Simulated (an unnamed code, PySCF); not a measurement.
# Timings for C3H9PS: PBE, CCSD(T) and more

C3H9PS (SMILES CP(C)(C)=S) has 14 atoms, and is taken here as neutral and with spin multiplicity 1. A run at the CCSD(T)/def2-TZVPP level (303 basis functions) took 17 min in the unnamed code, on 4 threads of an Arm Neoverse V1.

Neighbour distances: P–S 1.94 Å, C–P 1.81 Å, C–H 1.09 Å. Single points, run with the unnamed code. Each one ran with 4 threads of an Arm Neoverse V1.

| Method | Basis | Energy (hartree) | Correlation energy (hartree) | HOMO–LUMO gap (eV) | Dipole (D) | Wall time | Notes |
| --- | --- | --- | --- | --- | --- | --- | --- |
| BLYP-D4 | def2-TZVPP (303 functions) | −859.34214 | – | 4.87 | – | 3.3 s |  |
| revPBE-D4 | def2-TZVPP (303 functions) | −859.26545 | – | 5.10 | – | 4.1 s |  |
| B97M-V | def2-TZVPP (303 functions) | −859.22524 | – | 5.47 | – | 16 s |  |
| r²SCAN-D4 | def2-TZVPP (303 functions) | −859.28222 | – | 6.05 | 4.79 | 8.0 s | also forces |
| HF | 6-31G (71 functions) | −856.95805 | – | – | – | 0.40 s | unrestricted; density fitting |
| BHLYP-D4 | def2-TZVPP (303 functions) | −859.33568 | – | 8.49 | – | 5.5 s |  |
| HSE06-D4 | def2-TZVPP (303 functions) | −858.97648 | – | 6.18 | – | 6.0 s |  |
| PBE0-D4 | def2-TZVPP (303 functions) | −858.99950 | – | 6.95 | – | 5.5 s |  |
| PBE-QIDH | def2-TZVPP (303 functions) | −858.80525 | – | – | – | 10 s | 13 frozen orbitals |
| MP2 | def2-QZVPP (581 functions) | −858.19449 | −0.93169 | – | – | 45 s | 13 frozen orbitals |
| RPA@PBE | def2-TZVPP (303 functions) | −858.65451 | −1.47744 | – | – | 8.0 s | 13 frozen orbitals |
| CCSD(T) | def2-TZVPP (303 functions) | −858.20425 | −0.96902 | – | – | 17 min | 13 frozen orbitals |

With matching settings and hardware, PBE-QIDH/def2-TZVPP took about 3.0 times as long as BLYP-D4/def2-TZVPP, RPA@PBE/def2-TZVPP about 2.4 times and CCSD(T)/def2-TZVPP about 320 times. No ratio to BLYP-D4/def2-TZVPP is drawn for r²SCAN-D4/def2-TZVPP or MP2/def2-QZVPP, since the runs differ in settings.

Another geometry was used too. Neighbour distances: P–S 1.95 Å, C–P 1.82 Å, C–H 1.10 Å. NMR calculations, run with PySCF 2.14.0 (with in-house routines). Settings: pcSseg-1 (144 functions); density fitting. Each one ran with 1 thread of an Arm Neoverse V1.

| Method | Mean C shielding (ppm) | Mean H shielding (ppm) | HOMO–LUMO gap (eV) |
| --- | --- | --- | --- |
| PBE | 153.3 | 29.74 | 5.15 |
| B3LYP | 153.2 | 29.98 | 6.49 |

The CCSD(T)/def2-TZVPP run was launched with `dft run in.yaml --threads 4 --pin off --events-out ev --progress --plain --max-ram 10444MiB`.

Each time is the wall time of a single run on a host shared with other jobs, which makes it rough. The times of the unnamed code are those of a development build of December 2026. Unless noted, its times include a search for a lower state from other starts. The results hold for the settings shown, and need not be converged.
